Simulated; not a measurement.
# Si3NH4F: results and run times by method

Si3NH4F (SMILES F[SiH]=[SiH]N=[SiH2]) has 9 atoms, and is taken here as neutral and with spin multiplicity 1. A run at the r²SCAN-D4/def2-SVP level (102 basis functions) took 0.98 s, on 2 threads of an Intel Xeon 6975P-C (Granite Rapids). Every run below took under ten seconds.

Neighbour distances: Si–Si 2.25 Å, Si–F 1.67 Å, Si–N 1.61 to 1.70 Å, Si–H 1.46 to 1.51 Å. Single points, computed with an electronic-structure code. Each one ran with 2 threads of an Intel Xeon 6975P-C (Granite Rapids).
- r²SCAN-D4 (def2-SVP, 102 functions; no search from other starts): 0.98 s; energy −1024.88602 hartree, HOMO–LUMO gap 1.53 eV
- HF (STO-3G, 41 functions): 0.12 s; energy −1010.75602 hartree

No cost ratio is given, since the runs differ in settings.

The r²SCAN-D4/def2-SVP run was launched with `dft run input.yaml --threads 2 --pin off --max-ram 4350MiB --events-out events.jsonl --progress --plain --runs-dir runs`.

Each time is the wall time of a single run on a shared host, where other jobs can slow it. The times of the program are those of a development build of December 2026. Unless noted, its times include a search for a lower state from other starts. The results hold for the settings shown, and need not be converged.
